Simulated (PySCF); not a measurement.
What KT3 and PBE0 cost for CH3BF2O2Si

CH3BF2O2Si has 10 atoms, and is taken here as neutral and with spin multiplicity 1. An NMR calculation at the PBE0/pcSseg-1 level (141 basis functions) finished in 11 s in PySCF, on 1 thread of an Arm Neoverse V2. Every run below took under a minute.

Neighbour distances include: Si–O 1.82 Å, B–Si 2.07 Å, C–O 1.24 to 1.27 Å, B–F 1.35 Å. NMR calculations, computed with PySCF 2.14.0 (with in-house routines). Settings: density fitting. Hardware for each run: 1 thread of an Arm Neoverse V2.

Method  Basis                     Mean C shielding (ppm)  Mean H shielding (ppm)  HOMO–LUMO gap (eV)  Wall time  Notes
KT3     pcSseg-2 (301 functions)  13.7                    25.47                   4.05                50 s
PBE0    pcSseg-1 (141 functions)  2.2                     25.25                   6.78                11 s       continuum solvent, dimethylsulfoxide

No cost ratio is given, since the runs differ in settings.

Times are wall-clock times, each measured once on a shared host, where other jobs can slow it. Results belong to these settings; their convergence is not shown here.
